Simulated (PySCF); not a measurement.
C11H16O2: results and run times by method

C11H16O2 (SMILES CC1(C)C2CC=C(CC(=O)O)C1C2) has 29 atoms, and is taken here as neutral and with spin multiplicity 1. An NMR calculation at the B3LYP/pcSseg-1 level (301 basis functions) finished in 3.8 min in PySCF, on 1 thread of an Intel Xeon Platinum 8259CL (Cascade Lake). Every run below took under ten minutes.

Neighbour distances: C–O 1.20 to 1.34 Å, C–C 1.33 to 1.55 Å, O–H 0.97 Å, C–H 1.08 to 1.09 Å. NMR calculations, run with PySCF 2.14.0 (with in-house routines). Settings: pcSseg-1 (301 functions); density fitting. Each run used 1 thread of an Intel Xeon Platinum 8259CL (Cascade Lake).

Method  Mean C shielding (ppm)  Mean H shielding (ppm)  HOMO–LUMO gap (eV)  Wall time
PBE     114.0                   29.27                   4.35                6.4 min
B3LYP   112.8                   29.51                   6.06                3.8 min
PBE0    119.0                   29.39                   6.50                3.8 min

No ratio to PBE is drawn for B3LYP or PBE0, because of possibly different loads on the hosts. A busy host probably lengthened the runs of PBE, B3LYP and PBE0.

Times are wall-clock times, each measured once on a host shared with other jobs, which makes it rough. Results belong to these settings; their convergence is not shown here.
